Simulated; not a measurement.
The cost of calculations on C4H5NS2

C4H5NS2 (SMILES N#CC1CSCS1) has 12 atoms, and is taken here as neutral and with spin multiplicity 1. A run at the r²SCAN-D4/def2-SVP level (131 basis functions) finished in 1.9 s, on 4 threads of an Arm Neoverse V1. Every run below took under ten seconds.

Neighbour distances: C–S 1.80 to 1.86 Å, C–N 1.14 Å, C–C 1.44 to 1.53 Å, C–H 1.09 Å. Single points, run with an electronic-structure code. Each run used 4 threads of an Arm Neoverse V1.

Method     Basis                     Energy (hartree)  Wall time  Notes
r²SCAN-D4  def2-SVP (131 functions)  −1005.95868       1.9 s      no search from other starts
HF         STO-3G (48 functions)     −992.63124        0.20 s

No ratio is drawn from the two times, since the runs differ in settings.

The r²SCAN-D4/def2-SVP run was launched with:
    dft run input.yaml --threads 4 --pin off --max-ram 7830MiB --events-out events.jsonl --progress --plain --runs-dir runs

Times are wall-clock times, each measured once on a host shared with other jobs, which makes it rough. The times of the program are those of a development build of December 2026. Unless noted, its times include a search for a lower state from other starts. Results belong to these settings; their convergence is not shown here.
